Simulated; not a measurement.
# What PBEsol and r²SCAN cost for WCu2Se4

The system is a crystal of composition WCu2Se4. A relaxation of cell and atoms at the r²SCAN+rVV10 level (7 atoms, 6×6×6 k mesh) needed 2.2 min, on 4 threads of an Arm Neoverse V1.

Starting cell: 7 atoms, space group I-4, edges of 6.570 Å, angles of 131.7°, 131.7° and 70.7°, 22.11 Å³ per atom. Relaxation of cell and atoms, computed with an electronic-structure code. Settings: plane waves to 500 eV with PAW; a 6×6×6 k mesh; no spin polarisation. r²SCAN+rVV10 took 2.2 min on 4 threads of an Arm Neoverse V1. Result: relaxed volume 22.64 Å³/atom, no gap.

Starting cell: 7 atoms, space group P1, edges of 6.493, 6.542 and 6.543 Å, angles of 132.3°, 131.5° and 71.5°, 21.41 Å³ per atom. Relaxation of cell and atoms, computed with an electronic-structure code. Settings: plane waves to 420 eV with PAW; a 4×4×4 k mesh; no spin polarisation. PBEsol took 78 s on 4 threads of an Arm Neoverse V1. Result: relaxed volume 22.12 Å³/atom, no gap.

The r²SCAN+rVV10 run was launched with `dft run input.yaml --threads 4 --pin off --max-ram 4608MiB --backend cpu --events-out ev --progress --plain --runs-dir out`.

Each time is the wall time of a single run on a host shared with other jobs, which makes it rough. The times of the program are those of a development build of December 2026. Results belong to these settings; their convergence is not shown here.
